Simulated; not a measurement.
# ZrCuTlS3 at 5 levels of theory: results, times and hardware

The system is a crystal of composition ZrCuTlS3. A run at the HSE06 level (12 atoms, 4×4×2 k mesh) finished in 5.2 min, on 8 threads of an Arm Neoverse N1. Every run below took under ten minutes.

Cell: 12 atoms, space group Cmcm, edges of 7.239, 7.239 and 9.767 Å, angles of 90°, 90° and 150.3°, 21.15 Å³ per atom. Single points with forces, stress and bands on a path, run with an electronic-structure code. Settings: no spin polarisation. Each one ran with 8 threads of an Arm Neoverse N1.

| Method | Basis | k mesh | Gap (eV) | Pressure (GPa) | Largest force (eV/Å) | Wall time | Notes |
| --- | --- | --- | --- | --- | --- | --- | --- |
| PBE | PAW, 420 eV | 8×8×4 | 0.67 | 2.1 | 0.141 | 30 s |  |
| r²SCAN | PAW, 500 eV | 8×8×4 | 0.89 | 1.1 | 0.033 | 53 s | also fields on a grid |
| HSE06 | PAW, 420 eV | 4×4×2 | 1.56 | 1.2 | 0.239 | 5.2 min |  |
| PBE0 | PAW, 420 eV | 4×4×2 | 2.25 | 1.2 | 0.242 | 5.2 min |  |

No ratio to PBE is drawn for r²SCAN, HSE06 or PBE0, since the runs differ in settings.

Starting cell: 12 atoms, space group Cmcm, edges of 7.216, 7.216 and 9.697 Å, angles of 90°, 90° and 150.4°, 20.78 Å³ per atom. Relaxation of cell and atoms, computed with an electronic-structure code. Settings: plane waves to 500 eV with PAW; a 6×6×4 k mesh; no spin polarisation. r²SCAN+rVV10 took 2.9 min on 8 threads of an Arm Neoverse N1. Result: relaxed volume 21.15 Å³/atom, gap 0.88 eV.

The HSE06 run was launched with `dft run input.yaml --threads 8 --pin off --max-ram 11059MiB --backend cpu --events-out ev --progress --plain --runs-dir out`.

Times are wall-clock times, each measured once on a host shared with other jobs, which makes it rough. The times of the program are those of a development build of December 2026. Gaps are read on the k mesh, which can miss the band edges. Results belong to these settings; their convergence is not shown here.
